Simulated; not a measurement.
# What PBE and CCSD(T) cost for AlBH4Se

AlBH4Se (SMILES B[Se][AlH2]) has 7 atoms, and is taken here as neutral and with spin multiplicity 1. A run at the CCSD(T)/def2-TZVPP level (177 basis functions) needed 45 s, on 2 threads of an Arm Neoverse V1. Every run below took under a minute.

Neighbour distances: Al–Se 2.34 Å, B–Se 1.92 Å, Al–H 1.58 Å, B–H 1.19 Å. Single points, computed with an electronic-structure code. Settings: def2-TZVPP (177 functions). Each one ran with 2 threads of an Arm Neoverse V1.

| Method | Energy (hartree) | Correlation energy (hartree) | HOMO–LUMO gap (eV) | Wall time | Notes |
| --- | --- | --- | --- | --- | --- |
| PBE-D4 | −2670.72959 | – | – | 2.0 s |  |
| r²SCAN-D4 | −2671.21949 | – | – | 4.3 s |  |
| B3LYP-D4 | −2671.35551 | – | – | 3.0 s |  |
| PBE0-D4 | −2670.84175 | – | 6.07 | 3.0 s |  |
| ωB97M-V | −2671.10103 | – | – | 10 s |  |
| CCSD(T) | −2669.33459 | −0.50708 | – | 45 s | 15 frozen orbitals |

At the same numerical settings on the same kind of machine, r²SCAN-D4 took about 2.1 times as long as PBE-D4, ωB97M-V about 4.9 times and CCSD(T) about 22 times.

The CCSD(T) run was launched with `dft run in.yaml --threads 2 --pin off --events-out ev --progress --plain --max-ram 4352MiB`.

Times are wall-clock times, each measured once on a shared host, where other jobs can slow it. The times of the program are those of a development build of December 2026. Unless noted, its times include a search for a lower state from other starts. Results belong to these settings; their convergence is not shown here.
